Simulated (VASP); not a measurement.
# The cost of calculations on Ca2AlH10O8Cl

The system is a periodic cell of composition Ca2AlH10O8Cl. A run at the r²SCAN level (44 atoms, 4×4×2 k mesh) needed 5.1 min in VASP, on one NVIDIA H100 GPU and 4 MPI ranks on an AMD EPYC 7R13 (Zen 3). Every run below took under ten minutes.

Cell: 44 atoms, space group Cc, edges of 5.736, 5.736 and 16.305 Å, angles of 100.3°, 100.3° and 60.7°, 10.40 Å³ per atom. Single points with forces, stress and field gradients, run with VASP 6.6.1. Settings: a 4×4×2 k mesh; no spin polarisation. Each one ran with one NVIDIA H100 GPU and 4 MPI ranks on an AMD EPYC 7R13 (Zen 3).

| Method | Basis | Gap (eV) | Pressure (GPa) | Largest force (eV/Å) | Wall time |
| --- | --- | --- | --- | --- | --- |
| PBE | PAW (Al, Ca_sv, Cl, H, O), 520 eV | 4.35 | 0.1 | 0.116 | 4.5 min |
| r²SCAN | PAW (Al, Ca_sv, Cl, H, O), 580 eV | 4.94 | −2.8 | 0.456 | 5.1 min |

No ratio is drawn from the two times, since the runs differ in settings. The time of r²SCAN includes a first step with PBE, which took 2.5 min. A busy host probably lengthened the runs of PBE and r²SCAN.

Each step of the r²SCAN run was launched with `mpirun -np 4 vasp_std > vasp.out`.

Each time is the wall time of a single run on a shared host, where other jobs can slow it. Other jobs may have used the GPU too. Gaps are read on the k mesh, which can miss the band edges. Results belong to these settings; their convergence is not shown here.
